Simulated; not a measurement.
What PBE and HSE06 cost for Si31F

The system is a supercell of composition Si31F with a charge of +2 per cell. A run at the HSE06 level (32 atoms, 1×1×1 shifted k mesh) needed 60 s, on 8 threads of an Arm Neoverse V1, building on an earlier run. Every run below took under five minutes.

Cell: 32 atoms, edges of 9.474 Å, angles of 109.5°, 20.46 Å³ per atom. Single points with forces, computed with an electronic-structure code. Settings: a 1×1×1 shifted k mesh; spin-polarised; total moment held. Each run used 8 threads of an Arm Neoverse V1.

Method  Basis                         Gap (eV)  Largest force (eV/Å)  Net moment (μB)  Wall time  Notes
PBE     PAW (an earlier set), 550 eV  0.32      0.020                 1.00             12 s
r²SCAN  PAW (an earlier set), 500 eV  0.56      0.467                 1.00             17 s
HSE06   PAW (an earlier set), 420 eV  0.80      0.512                 1.00             60 s       started from an earlier run; also populations, field gradients and analysis of states

No ratio to PBE is drawn for r²SCAN or HSE06, since the runs differ in settings. At one k point in this cell, the results of HSE06 may be off.

The HSE06 run was launched with:
    dft run input.yaml --threads 8 --pin off --max-ram 18841MiB --backend cpu --events-out ev --progress --plain --runs-dir out

Each time is the wall time of a single run on a host shared with other jobs, which makes it rough. The program was a development build of December 2026, and later builds may differ in speed. With spin, its times can include a search for a lower state. Gaps lie between the cell's highest filled and lowest empty level on the k mesh. The 1×1×1 mesh is coarse, and a denser one would cost more. The results hold for the settings shown, and need not be converged.
